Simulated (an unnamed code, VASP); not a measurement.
# H3OBr: PBEsol and r²SCAN

The system is a crystal of composition H3OBr. A relaxation of cell and atoms at the r²SCAN+rVV10 level (10 atoms, 8×8×6 k mesh) finished in 81 s in the unnamed code, on 4 threads of an Arm Neoverse V1.

Starting cell: 10 atoms, space group Cmcm, edges of 7.313, 7.313 and 4.830 Å, angles of 90°, 90° and 155.3°, 10.79 Å³ per atom. Relaxation of cell and atoms, computed with the unnamed code. Further output: fields on a grid. Settings: plane waves to 500 eV with PAW; an 8×8×6 k mesh; no spin polarisation. r²SCAN+rVV10 took 81 s on 4 threads of an Arm Neoverse V1. Result: relaxed volume 10.45 Å³/atom, gap 2.32 eV.

The cell is the same as at the start above. Single point with forces and stress, run with VASP 6.6.1. Settings: plane waves to 600 eV with PAW (Br, H, O); a 6×6×4 k mesh; no spin polarisation; PBEsol. Result: gap 1.65 eV, pressure −0.1 GPa, largest force 0.017 eV/Å.

The r²SCAN+rVV10 run was launched with `dft run input.yaml --threads 4 --pin off --max-ram 4608MiB --backend cpu --events-out ev --progress --plain --runs-dir out`.

Each time is the wall time of a single run on a shared host, where other jobs can slow it. The times of the unnamed code are those of a development build of December 2026. Gaps are read on the k mesh, which can miss the band edges. The results hold for the settings shown, and need not be converged.
